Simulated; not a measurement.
# C6H8Si: results and run times by method

C6H8Si has 15 atoms, and is taken here as neutral and with spin multiplicity 3, which need not be its ground state. A run at the PBE0-D4/def2-TZVP level (271 basis functions) finished in 37 s, on 4 threads of an Intel Xeon at 2.7 GHz. Every run below took under a minute.

Neighbour distances: Si–C 1.84 to 1.87 Å, C–C 1.22 Å, C–H 1.08 to 1.10 Å. Single points, computed with an electronic-structure code. Settings: def2-TZVP (271 functions); unrestricted; no search from other starts. Hardware for each run: 4 threads of an Intel Xeon at 2.7 GHz.

| Method | Energy (hartree) | Wall time | Notes |
| --- | --- | --- | --- |
| PBE-D4 | −522.30888 | 12 s | started from an earlier run |
| r²SCAN-D4 | −522.60583 | 19 s | started from an earlier run |
| PBE0-D4 | −522.36186 | 37 s |  |

No ratio to PBE-D4 is drawn for r²SCAN-D4 or PBE0-D4, because of different settings or a start from an earlier run.

The PBE0-D4 run was launched with `dft run in.yaml --threads 4 --pin off --events-out ev --progress --plain --max-ram 4787MiB`.

Times are wall-clock times, each measured once on a shared host, where other jobs can slow it. The times of the program are those of a development build of December 2026. The results hold for the settings shown, and need not be converged.
